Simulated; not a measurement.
# C4H13BS at 11 levels of theory: results, times and hardware

C4H13BS (SMILES C[BH-](C)[S+](C)C) has 19 atoms, and is taken here as neutral and with spin multiplicity 1. A run at the CCSD(T)/def2-SVP level (153 basis functions) took 31 s, on 4 threads of an Arm Neoverse V2. Every run below took under a minute.

Neighbour distances include: C–S 1.79 Å, B–S 2.00 Å, B–C 1.61 Å, C–H 1.09 to 1.10 Å. Single points, run with an electronic-structure code. Each one ran with 4 threads of an Arm Neoverse V2.

| Method | Basis | Energy (hartree) | Correlation energy (hartree) | HOMO–LUMO gap (eV) | Dipole (D) | Wall time | Notes |
| --- | --- | --- | --- | --- | --- | --- | --- |
| LDA | def2-TZVPP (379 functions) | −580.17827 | – | 5.67 | – | 2.7 s |  |
| revPBE-D4 | def2-TZVPP (379 functions) | −583.29868 | – | 5.79 | – | 4.2 s |  |
| B97M-V | def2-TZVPP (379 functions) | −583.29913 | – | 6.33 | – | 17 s |  |
| r²SCAN-D4 | def2-TZVPP (379 functions) | −583.23944 | – | 6.35 | 4.23 | 9.5 s | also forces |
| HSE06-D4 | def2-TZVPP (379 functions) | −582.99832 | – | 7.24 | – | 7.5 s |  |
| PBE0-D4 | def2-TZVPP (379 functions) | −583.01952 | – | 8.02 | – | 7.0 s |  |
| ωB97X-V | def2-TZVPP (379 functions) | −583.27464 | – | 12.46 | – | 17 s |  |
| PBE-QIDH | def2-TZVPP (379 functions) | −582.89888 | – | – | – | 15 s | 10 frozen orbitals |
| MP2 | def2-TZVPP (379 functions) | −582.36156 | −1.03295 | – | – | 10 s | 10 frozen orbitals |
| RPA@PBE | def2-TZVPP (379 functions) | −583.04374 | −1.77852 | – | – | 15 s | 10 frozen orbitals |
| CCSD(T) | def2-SVP (153 functions) | −581.93606 | −0.94929 | – | – | 31 s | 10 frozen orbitals |

At the same numerical settings on the same kind of machine, PBE-QIDH/def2-TZVPP took about 5.5 times as long as LDA/def2-TZVPP, MP2/def2-TZVPP about 3.8 times and RPA@PBE/def2-TZVPP about 5.5 times. No ratio to LDA/def2-TZVPP is drawn for r²SCAN-D4/def2-TZVPP or CCSD(T)/def2-SVP, since the runs differ in settings.

The CCSD(T)/def2-SVP run was launched with `dft run in.yaml --threads 4 --pin off --events-out ev --progress --plain --max-ram 11315MiB`.

Times are wall-clock times, each measured once on a host shared with other jobs, which makes it rough. The times of the program are those of a development build of December 2026. Unless noted, its times include a search for a lower state from other starts. Results belong to these settings; their convergence is not shown here.
